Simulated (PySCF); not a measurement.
# The cost of calculations on C6H9F3

C6H9F3 (SMILES C=CC(CC)C(F)(F)F) has 18 atoms, and is taken here as neutral and with spin multiplicity 1. An NMR calculation at the PBE0/pcSseg-1 level (198 basis functions) took 30 s in PySCF, on 1 thread of an Arm Neoverse V2.

Neighbour distances: C–F 1.34 Å, C–C 1.32 to 1.54 Å, C–H 1.08 to 1.10 Å. NMR calculations, run with PySCF 2.14.0 (with in-house routines). Settings: pcSseg-1 (198 functions); density fitting. Each run used 1 thread of an Arm Neoverse V2.

| Method | Mean C shielding (ppm) | Mean H shielding (ppm) | HOMO–LUMO gap (eV) | Wall time | Notes |
| --- | --- | --- | --- | --- | --- |
| KT3 | 104.7 | 28.94 | 5.77 | 38 s |  |
| PW91 | 95.8 | 28.77 | 5.71 | 40 s |  |
| PBE0 | 102.9 | 28.82 | 7.94 | 30 s | also field gradients |

No ratio to KT3 is drawn for PBE0, since the runs differ in settings.

Each time is the wall time of a single run on a host shared with other jobs, which makes it rough. The results hold for the settings shown, and need not be converged.
